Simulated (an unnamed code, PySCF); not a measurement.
# YHOCl2: results and run times by method

YHOCl2 has 5 atoms, and is taken here as neutral and with spin multiplicity 1. A run at the CCSD(T)/def2-TZVPP level (185 basis functions) took 11 min in PySCF, on 2 threads of an Intel Xeon Platinum 8259CL (Cascade Lake).

Neighbour distances: Y–Cl 2.46 Å, Y–O 1.98 Å, O–H 0.95 Å. Single points, run with PySCF 2.14.0. Settings: def2-TZVPP (185 functions); density fitting; core potential. Each run used 2 threads of an Intel Xeon Platinum 8259CL (Cascade Lake).

| Method | Energy (hartree) | Correlation energy (hartree) | HOMO–LUMO gap (eV) | Dipole (D) | Wall time | Notes |
| --- | --- | --- | --- | --- | --- | --- |
| PBE-D4 | −1034.41477 | – | 4.17 | 3.04 | 16 s |  |
| SVWN5 | −1031.25380 | – | 4.12 | 3.07 | 11 s |  |
| r²SCAN-D4 | −1034.78719 | – | 4.95 | 3.10 | 20 s |  |
| B3LYP-D4 | −1034.91659 | – | 5.71 | 3.05 | 9.9 s |  |
| PBE0-D4 | −1034.47374 | – | 6.35 | 3.06 | 9.3 s |  |
| ωB97M-V | −1034.72670 | – | 10.04 | 3.07 | 49 s |  |
| B2PLYP | −1034.48232 | – | – | – | 9.6 s | 11 frozen orbitals |
| MP2 | −1033.53353 | −0.86900 | – | – | 3.3 s | 11 frozen orbitals |
| CCSD(T) | −1033.60199 | −0.93747 | – | – | 11 min | 11 frozen orbitals |

At the same numerical settings on the same kind of machine, B2PLYP took about 0.59 times as long as PBE-D4, MP2 about 0.20 times and CCSD(T) about 40 times. A ratio under one can come from fewer iterations or a quieter host. MP2 gives 93 % of the correlation energy of CCSD(T).

Neighbour distances: Y–Cl 2.46 Å, Y–O 1.98 Å, O–H 0.95 Å. Single points, computed with the unnamed code. Each run used 1 thread of an Arm Neoverse V1.

| Method | Basis | Energy (hartree) | Correlation energy (hartree) | HOMO–LUMO gap (eV) | Dipole (D) | Notes |
| --- | --- | --- | --- | --- | --- | --- |
| PBE | def2-TZVP (151 functions) | −1034.40678 | – | 4.15 | 3.15 | core potential; also forces |
| r²SCAN | STO-3G (51 functions) | −4284.54653 | – | 4.72 | 4.03 | also forces |
| HF | def2-SVP (86 functions) | −1032.25142 | – | 11.92 | 3.27 | core potential; also forces |
| PBE0 | def2-SVP (86 functions) | −1034.05654 | – | 6.22 | 3.27 | core potential; also forces |
| CCSDT | STO-3G (51 functions) | −4281.55433 | −0.13526 | – | – | 25 frozen orbitals; low accuracy setting |

The CCSD(T)/def2-TZVPP run was launched with `python input.py`.

Each time is the wall time of a single run on a host shared with other jobs, which makes it rough. The unnamed code was a development build of December 2026. Results belong to these settings; their convergence is not shown here.
